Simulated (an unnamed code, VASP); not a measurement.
# Timings for Au: LDA, r²SCAN and more

The system is a crystal of composition Au. A run at the r²SCAN level (2 atoms, 10×10×10 k mesh) took 12 s in the unnamed code, on 1 thread of an Arm Neoverse V2.

Cell: 2 atoms, space group Fd-3m, edges of 4.356 Å, angles of 60°, 29.23 Å³ per atom. Single points with forces, stress and bands on a path, computed with the unnamed code. Settings: a 10×10×10 k mesh; no spin polarisation. Each one ran with 1 thread of an Arm Neoverse V2.

| Method | Basis | Gap (eV) | Pressure (GPa) | Wall time | Notes |
| --- | --- | --- | --- | --- | --- |
| LDA | all-electron LAPW | none | −6.2 | 38 s |  |
| PBEsol | all-electron LAPW | none | −3.8 | 39 s |  |
| r²SCAN | PAW (an earlier set), 500 eV | none | −2.4 | 12 s | also field gradients |

No ratio to LDA is drawn for r²SCAN, since the runs differ in settings.

Starting cell: 2 atoms, space group Fd-3m, edges of 4.302 Å, angles of 60°, 28.15 Å³ per atom. Relaxation of cell and atoms, run with VASP 6.6.1. Settings: plane waves to 600 eV with PAW (Au); a 16×16×16 k mesh; no spin polarisation. r²SCAN result: relaxed volume 28.10 Å³/atom, no gap.

The r²SCAN (unnamed code) run was launched with `dft run input.yaml --threads 1 --pin off --max-ram 2048MiB --backend cpu --events-out ev --progress --plain --runs-dir out`.

Each time is the wall time of a single run on a host shared with other jobs, which makes it rough. The times of the unnamed code are those of a development build of December 2026. Results belong to these settings; their convergence is not shown here.
